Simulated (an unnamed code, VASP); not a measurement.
Pb2SnSe3: results and run times by method

The system is a crystal of composition Pb2SnSe3. A relaxation of cell and atoms at the r²SCAN+rVV10 level (6 atoms, 6×6×2 k mesh) needed 31 min in VASP, with 1 MPI rank on an AMD EPYC (Zen 5).

Starting cell: 6 atoms, space group P-3m1, edges of 4.269, 4.269 and 10.481 Å, angles of 90°, 90° and 120°, 27.58 Å³ per atom. Relaxation of cell and atoms, computed with VASP 6.6.1. Settings: plane waves to 550 eV with PAW (Pb_d, Se, Sn_d); a 6×6×2 k mesh; no spin polarisation. r²SCAN+rVV10 took 31 min with 1 MPI rank on an AMD EPYC (Zen 5). Result: relaxed volume 28.35 Å³/atom, gap 0.19 eV.

The time of r²SCAN+rVV10 includes a first relaxation with PBE, which took 4.4 min.

Starting cell: 6 atoms, space group P-3m1, edges of 4.361, 4.361 and 10.688 Å, angles of 90°, 90° and 120°, 29.34 Å³ per atom. Relaxation of cell and atoms, run with the unnamed code. Settings: plane waves to 420 eV with PAW; a 12×12×4 k mesh; no spin polarisation. PBE result: relaxed volume 29.33 Å³/atom, gap 0.11 eV.

Each step of the r²SCAN+rVV10 run was launched with:
    mpirun -np 1 vasp_std > vasp.out

Each time is the wall time of a single run on a shared host, where other jobs can slow it. The unnamed code was a development build of December 2026. Gaps are read on the k mesh, which can miss the band edges. Results belong to these settings; their convergence is not shown here.
